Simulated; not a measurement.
# How long does r²SCAN take for C3H2Si?

C3H2Si (SMILES C#CC=[Si]) has 6 atoms, and is taken here as neutral and with spin multiplicity 1. A run at the r²SCAN-D4/def2-SVP level (70 basis functions) took 1.7 s, on 2 threads of an Intel Xeon at 2.5 GHz (Skylake/Cascade Lake). Every run below took under ten seconds.

Neighbour distances: Si–C 1.78 Å, C–C 1.21 to 1.40 Å, C–H 1.05 to 1.09 Å. Single points, computed with an electronic-structure code. Each one ran with 2 threads of an Intel Xeon at 2.5 GHz (Skylake/Cascade Lake).
- r²SCAN-D4 (def2-SVP, 70 functions; no search from other starts): 1.7 s; energy −404.57848 hartree
- HF (STO-3G, 26 functions): 0.25 s; energy −398.76973 hartree

No ratio is drawn from the two times, since the runs differ in settings.

The r²SCAN-D4/def2-SVP run was launched with `dft run input.yaml --threads 2 --pin off --max-ram 4350MiB --events-out events.jsonl --progress --plain --runs-dir runs`.

Times are wall-clock times, each measured once on a host shared with other jobs, which makes it rough. The times of the program are those of a development build of December 2026. Unless noted, its times include a search for a lower state from other starts. Results belong to these settings; their convergence is not shown here.
